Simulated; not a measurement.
FeBr3: results and run times by method

FeBr3 has 4 atoms, and is taken here as neutral and with spin multiplicity 6, which need not be its ground state. A run at the CCSD(T)/def2-SVP level (127 basis functions) finished in 2.8 min, on 4 threads of an Arm Neoverse N1, building on an earlier run.

Neighbour distances: Fe–Br 2.28 Å. Single points, run with an electronic-structure code. Settings: unrestricted; no search from other starts. Each run used 4 threads of an Arm Neoverse N1.

Method     Basis                      Energy (hartree)  Correlation energy (hartree)  Dipole (D)  Wall time  Notes
PBE-D4     def2-TZVP (189 functions)  −8984.96192       –                             –           8.0 s      started from an earlier run
revPBE-D4  def2-TZVP (189 functions)  −8985.59605       –                             –           8.0 s      started from an earlier run
r²SCAN-D4  def2-TZVP (189 functions)  −8986.29550       –                             –           21 s       started from an earlier run
HF         6-31G (108 functions)      −8978.55462       –                             –           3.6 s
B3LYP-D4   6-31G (108 functions)      −8985.16494       –                             –           7.0 s
PBE0-D4    def2-TZVP (189 functions)  −8985.22264       –                             0.03        19 s       started from an earlier run; also forces
PBE-QIDH   def2-TZVP (189 functions)  −8984.11468       –                             –           23 s       32 frozen orbitals; started from an earlier run
MP2        def2-TZVP (189 functions)  −8981.07464       −1.22532                      –           13 s       32 frozen orbitals; started from an earlier run
RPA@PBE    def2-TZVP (189 functions)  −8981.59534       −1.95357                      –           13 s       32 frozen orbitals; started from an earlier run
CCSD(T)    def2-SVP (127 functions)   −8979.72772       −1.00775                      –           2.8 min    32 frozen orbitals; started from an earlier run

With matching settings and hardware, B3LYP-D4/6-31G took about 2.0 times as long as HF/6-31G. No ratio to HF/6-31G is drawn for the other higher levels, since the runs differ in settings.

The CCSD(T)/def2-SVP run was launched with:
    dft run in.yaml --threads 4 --pin off --events-out ev --progress --plain --max-ram 4787MiB

Each time is the wall time of a single run on a shared host, where other jobs can slow it. The times of the program are those of a development build of December 2026. The results hold for the settings shown, and need not be converged.
